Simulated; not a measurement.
# What r²SCAN and PBE0 cost for C5H7FN

C5H7FN (SMILES CC#[N+]C=CCF) has 14 atoms, and is taken here with a charge of +1 and with spin multiplicity 3, which need not be its ground state. A run at the PBE0/def2-SVPD level (199 basis functions) finished in 6.9 s, on 4 threads of an Arm Neoverse V1. Every run below took under ten seconds.

Neighbour distances: C–F 1.38 Å, C–N 1.17 to 1.38 Å, C–C 1.36 to 1.49 Å, C–H 1.10 to 1.12 Å. Single point, run with an electronic-structure code. Settings: def2-SVPD (199 functions); unrestricted. PBE0 took 6.9 s on 4 threads of an Arm Neoverse V1. Result: energy −348.27252 hartree.

Another geometry was used too. Neighbour distances: C–F 1.37 Å, C–N 1.15 to 1.35 Å, C–C 1.34 to 1.48 Å, C–H 1.08 to 1.10 Å. Single point, run with an electronic-structure code. Settings: def2-SVP (133 functions); unrestricted; no search from other starts. r²SCAN-D4 took 3.9 s on 4 threads of an Arm Neoverse V1. Result: energy −348.45477 hartree.

The PBE0/def2-SVPD run was launched with `dft run input.yaml --threads 4 --pin off --max-ram 7830MiB --events-out events.jsonl --progress --plain --runs-dir runs`.

Times are wall-clock times, each measured once on a host shared with other jobs, which makes it rough. The times of the program are those of a development build of December 2026. Unless noted, its times include a search for a lower state from other starts. Results belong to these settings; their convergence is not shown here.
